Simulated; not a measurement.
# How long does CCSD(T) take for C4H7NO?

C4H7NO (SMILES C=C=C(N)OC) has 13 atoms, and is taken here as neutral and with spin multiplicity 1. A run at the CCSD(T)/def2-TZVPP level (284 basis functions) needed 5.6 min, on 4 threads of an Arm Neoverse V2. Every run below took under ten minutes.

Neighbour distances include: C–O 1.35 to 1.41 Å, C–N 1.39 Å, C–C 1.30 to 1.32 Å, N–H 1.01 Å. Single points, run with an electronic-structure code. Each run used 4 threads of an Arm Neoverse V2.

| Method | Basis | Energy (hartree) | Correlation energy (hartree) | HOMO–LUMO gap (eV) | Dipole (D) | Wall time | Notes |
| --- | --- | --- | --- | --- | --- | --- | --- |
| LDA | def2-TZVPP (284 functions) | −284.21562 | – | 3.47 | – | 1.4 s |  |
| BLYP-D4 | def2-TZVPP (284 functions) | −286.57270 | – | 3.63 | – | 2.4 s |  |
| B97M-V | def2-TZVPP (284 functions) | −286.62233 | – | 4.22 | – | 9.5 s |  |
| r²SCAN-D4 | def2-TZVPP (284 functions) | −286.48911 | – | 4.02 | 0.99 | 5.5 s | also forces |
| HSE06-D4 | def2-TZVPP (284 functions) | −286.30607 | – | 5.02 | – | 3.5 s |  |
| PBE0-D4 | def2-TZVPP (284 functions) | −286.32179 | – | 5.80 | – | 3.0 s |  |
| r²SCAN0-D4 | def2-TZVPP (284 functions) | −286.45058 | – | 6.07 | – | 5.5 s |  |
| PBE-QIDH | def2-TZVPP (284 functions) | −286.26567 | – | – | – | 7.5 s | 6 frozen orbitals |
| MP2 | def2-QZVPP (552 functions) | −286.06907 | −1.16573 | – | – | 30 s | 6 frozen orbitals |
| RPA@PBE | def2-TZVPP (284 functions) | −286.57133 | −1.74455 | – | – | 7.0 s | 6 frozen orbitals |
| CCSD(T) | def2-TZVPP (284 functions) | −286.06672 | −1.17636 | – | – | 5.6 min | 6 frozen orbitals |

On like hardware and at like settings, PBE-QIDH/def2-TZVPP took about 5.4 times as long as LDA/def2-TZVPP, RPA@PBE/def2-TZVPP about 5.0 times and CCSD(T)/def2-TZVPP about 240 times. No ratio to LDA/def2-TZVPP is drawn for r²SCAN-D4/def2-TZVPP or MP2/def2-QZVPP, since the runs differ in settings.

The CCSD(T)/def2-TZVPP run was launched with `dft run in.yaml --threads 4 --pin off --events-out ev --progress --plain --max-ram 10444MiB`.

Each time is the wall time of a single run on a host shared with other jobs, which makes it rough. The program was a development build of December 2026, and later builds may differ in speed. Unless noted, its times include a search for a lower state from other starts. Results belong to these settings; their convergence is not shown here.
